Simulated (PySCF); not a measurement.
# H2F4 at 2 levels of theory: results, times and hardware

H2F4 (SMILES F.F.FF) has 6 atoms, and is taken here as neutral and with spin multiplicity 1. An NMR calculation at the PBE0/pcSseg-2 level (172 basis functions) finished in 10 s in PySCF, on 1 thread of an Arm Neoverse V1. Every run below took under a minute.

Neighbour distances: F–F 1.38 Å, F–H 0.92 to 0.93 Å. No bond of normal length joins F2, HF and HF, which come within 1.78 Å. TDDFT calculation with polarisability, computed with PySCF 2.14.0 (with in-house routines). Settings: def2-SVPD (108 functions); density fitting. CAM-B3LYP (6 singlets and 2 triplets) took 7.1 s on 1 thread of an Arm Neoverse V1. Result: lowest singlet excitation 4.84 eV, HOMO–LUMO gap 10.63 eV.

The geometry is the same as above. NMR calculation with field gradients, run with PySCF 2.14.0 (with in-house routines). Settings: pcSseg-2 (172 functions); density fitting. PBE0 took 10 s on 1 thread of an Arm Neoverse V1. Result: mean H shielding 27.31 ppm, HOMO–LUMO gap 7.92 eV.

Times are wall-clock times, each measured once on a host shared with other jobs, which makes it rough. The results hold for the settings shown, and need not be converged.
